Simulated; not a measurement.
C2Si2 at 4 levels of theory: results, times and hardware

C2Si2 has 4 atoms, and is taken here with a charge of +1 and with spin multiplicity 2. A run at the CCSD(T)/def2-TZVPP level (146 basis functions) needed 13 s, on 4 threads of an Arm Neoverse V2, building on an earlier run. Every run below took under a minute.

Neighbour distances: Si–C 1.85 Å, C–C 1.45 Å. Single points, computed with an electronic-structure code. Settings: unrestricted; no search from other starts; started from an earlier run. Each run used 4 threads of an Arm Neoverse V2.

Method     Basis                       Energy (hartree)  Correlation energy (hartree)  Wall time  Notes
PBE-D4     def2-TZVP (136 functions)   −654.37217        –                             1.2 s
r²SCAN-D4  def2-TZVP (136 functions)   −654.65052        –                             2.5 s
PBE0-D4    def2-TZVP (136 functions)   −654.41605        –                             1.9 s
CCSD(T)    def2-TZVPP (146 functions)  −653.68612        −0.49630                      13 s       12 frozen orbitals

No ratio to PBE-D4/def2-TZVP is drawn for r²SCAN-D4/def2-TZVP, PBE0-D4/def2-TZVP or CCSD(T)/def2-TZVPP, because of different settings or a start from an earlier run.

The CCSD(T)/def2-TZVPP run was launched with:
    dft run in.yaml --threads 4 --pin off --events-out ev --progress --plain --max-ram 3916MiB

Each time is the wall time of a single run on a shared host, where other jobs can slow it. The times of the program are those of a development build of December 2026. Results belong to these settings; their convergence is not shown here.
